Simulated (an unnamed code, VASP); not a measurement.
The cost of calculations on AlBP2

The system is a crystal of composition AlBP2. A run at the HSE06 level (8 atoms, 4×4×2 k mesh) needed 54 s in the unnamed code, on 4 threads of an Arm Neoverse V2.

Cell: 8 atoms, space group Cm, edges of 6.071, 6.071 and 6.285 Å, angles of 98.6°, 98.6° and 33.4°, 15.76 Å³ per atom. Single points with forces, stress and bands on a path, computed with the unnamed code. Settings: no spin polarisation. Each one ran with 4 threads of an Arm Neoverse V2.

Method  Basis        k mesh  Gap (eV)  Pressure (GPa)  Largest force (eV/Å)  Wall time
PBE     PAW, 420 eV  8×8×4   0.72      1.1             0.169                 7.7 s
r²SCAN  PAW, 500 eV  8×8×4   0.99      0.0             0.004                 13 s
HSE06   PAW, 420 eV  4×4×2   1.39      −0.7            0.134                 54 s
PBE0    PAW, 420 eV  4×4×2   2.09      −0.8            0.124                 56 s

No ratio to PBE is drawn for r²SCAN, HSE06 or PBE0, since the runs differ in settings.

The cell is the same as above. Single points with forces, stress and fields on a grid, run with VASP 6.6.1. Settings: no spin polarisation.

Method  Basis                   k mesh  Gap (eV)  Pressure (GPa)  Largest force (eV/Å)
PBE     PAW (Al, B, P), 500 eV  8×8×4   0.72      1.0             0.165
r²SCAN  PAW (Al, B, P), 550 eV  8×8×4   0.99      −0.4            0.020
PBE0    PAW (Al, B, P), 420 eV  4×4×2   2.12      −1.2            0.121

Starting cell: 8 atoms, space group Cm, edges of 6.085, 6.085 and 6.311 Å, angles of 98.6°, 98.6° and 33.4°, 15.90 Å³ per atom. Relaxation of cell and atoms, computed with the unnamed code. Settings: plane waves to 500 eV with PAW; an 8×8×4 k mesh; no spin polarisation. r²SCAN took 39 s on 4 threads of an Arm Neoverse V2. Result: relaxed volume 15.76 Å³/atom, gap 0.99 eV.

The HSE06 run was launched with:
    dft run input.yaml --threads 4 --pin off --max-ram 6451MiB --backend cpu --events-out ev --progress --plain --runs-dir out

Times are wall-clock times, each measured once on a host shared with other jobs, which makes it rough. The unnamed code was a development build of December 2026, and later builds may differ in speed. Gaps are read on the k mesh, which can miss the band edges. The results hold for the settings shown, and need not be converged.
